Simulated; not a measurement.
Si3NH8F: results and run times by method

Si3NH8F (SMILES N[Si](F)([SiH3])[SiH3]) has 13 atoms, and is taken here as neutral and with spin multiplicity 3, which need not be its ground state. A run at the BHLYP/def2-mTZVPP level (169 basis functions) took 10 s, on 4 threads of an Arm Neoverse V2. Every run below took under a minute.

Neighbour distances include: Si–Si 2.31 to 2.33 Å, Si–F 1.63 Å, Si–N 1.73 Å, Si–H 1.47 Å. Single point, run with an electronic-structure code. Settings: def2-SVP (122 functions); unrestricted; no search from other starts. r²SCAN-D4 took 6.6 s on 2 threads of an Arm Neoverse V2. Result: energy −1027.24068 hartree.

Another geometry was used too. Neighbour distances include: Si–Si 2.63 Å, Si–F 1.81 Å, Si–N 1.91 Å, Si–H 1.67 Å. The geometry need not be a minimum. Single point, run with an electronic-structure code. Settings: def2-mTZVPP (169 functions); unrestricted. BHLYP took 10 s on 4 threads of an Arm Neoverse V2. Result: energy −1027.66677 hartree.

The BHLYP/def2-mTZVPP run was launched with:
    dft run in.yaml --threads 4 --pin off --events-out ev --progress --plain --max-ram 10444MiB

Times are wall-clock times, each measured once on a shared host, where other jobs can slow it. The program was a development build of December 2026, and later builds may differ in speed. Unless noted, its times include a search for a lower state from other starts. Results belong to these settings; their convergence is not shown here.
